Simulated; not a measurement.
# CH4NaOSb: results and run times by method

CH4NaOSb (SMILES [CH3][SbH+]1[O][Na-]1) has 8 atoms, and is taken here as neutral and with spin multiplicity 1. A run at the r²SCAN-D4/def2-SVP level (89 basis functions) finished in 11 s, on 1 thread of an AMD EPYC (Zen 3). Every run below took under a minute.

Neighbour distances include: Na–Sb 2.98 Å, Sb–O 1.83 Å, C–Sb 2.16 Å, Na–O 1.83 Å. Single points, run with an electronic-structure code. Each run used 1 thread of an AMD EPYC (Zen 3).

| Method | Basis | Energy (hartree) | Wall time | Notes |
| --- | --- | --- | --- | --- |
| r²SCAN-D4 | def2-SVP (89 functions) | −518.11260 | 11 s | no search from other starts; core potential |
| HF | STO-3G (50 functions) | −6524.75979 | 2.7 s |  |

No ratio is drawn from the two times, since the runs differ in settings. A busy host probably lengthened the runs of r²SCAN-D4/def2-SVP and HF/STO-3G.

The r²SCAN-D4/def2-SVP run was launched with `dft run input.yaml --threads 1 --pin off --max-ram 2610MiB --events-out events.jsonl --progress --plain --runs-dir runs`.

Each time is the wall time of a single run on a host shared with other jobs, which makes it rough. The program was a development build of December 2026, and later builds may differ in speed. Unless noted, its times include a search for a lower state from other starts. The results hold for the settings shown, and need not be converged.
